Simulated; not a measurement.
# Li31SiF32: results and run times by method

The system is a supercell of composition Li31SiF32 with a charge of −1 per cell. A run at the HSE06 level (64 atoms, 1×1×1 shifted k mesh) took 93 s, on 7 threads of an Arm Neoverse V2. Every run below took under five minutes.

Cell: 64 atoms, edges of 8.015 Å, angles of 90°, 8.05 Å³ per atom. Single point with forces, populations and analysis of states, computed with an electronic-structure code. Settings: plane waves to 420 eV with PAW; a 1×1×1 shifted k mesh; no spin polarisation; symmetry off. HSE06 took 93 s on 7 threads of an Arm Neoverse V2. Result: gap 2.69 eV, largest force 0.259 eV/Å.

Starting cell: 64 atoms, edges of 8.015 Å, angles of 90°, 8.05 Å³ per atom. Its atoms' positions may differ from those above. Relaxation of the atoms, computed with an electronic-structure code. Further output: populations. Settings: plane waves to 420 eV with PAW; a 1×1×1 shifted k mesh; no spin polarisation; symmetry off. PBEsol took 1.9 min on 7 threads of an Arm Neoverse V2. Result: gap 1.42 eV.

The HSE06 run was launched with `dft run in.yaml --threads 7 --pin off --max-ram 13300MiB --runs-dir r --events-out ev --progress --plain`.

Times are wall-clock times, each measured once on a shared host, where other jobs can slow it. The times of the program are those of a development build of December 2026. Gaps lie between the cell's highest filled and lowest empty level on the k mesh. The 1×1×1 mesh is coarse, and a denser one would cost more. The results hold for the settings shown, and need not be converged.
